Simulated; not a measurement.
# C2PS at 2 levels of theory: results, times and hardware

C2PS (SMILES [C-]#CP=S) has 4 atoms, and is taken here with a charge of −1 and with spin multiplicity 3, which need not be its ground state. A run at the r²SCAN-D4/def2-SVPD level (91 basis functions) took 9.3 s, on 1 thread of an AMD EPYC (Zen 3). Every run below took under ten seconds.

Neighbour distances: P–S 2.00 Å, C–P 1.77 Å, C–C 1.22 Å. Single points, run with an electronic-structure code. Settings: unrestricted. Each one ran with 1 thread of an AMD EPYC (Zen 3).
- r²SCAN-D4 (def2-SVPD, 91 functions; no search from other starts): 9.3 s; energy −815.29055 hartree
- HF (STO-3G, 28 functions): 2.4 s; energy −804.59796 hartree

No cost ratio is given, since the runs differ in settings.

The r²SCAN-D4/def2-SVPD run was launched with `dft run input.yaml --threads 1 --pin off --max-ram 2610MiB --events-out events.jsonl --progress --plain --runs-dir runs`.

Each time is the wall time of a single run on a host shared with other jobs, which makes it rough. The program was a development build of December 2026, and later builds may differ in speed. Unless noted, its times include a search for a lower state from other starts. The results hold for the settings shown, and need not be converged.
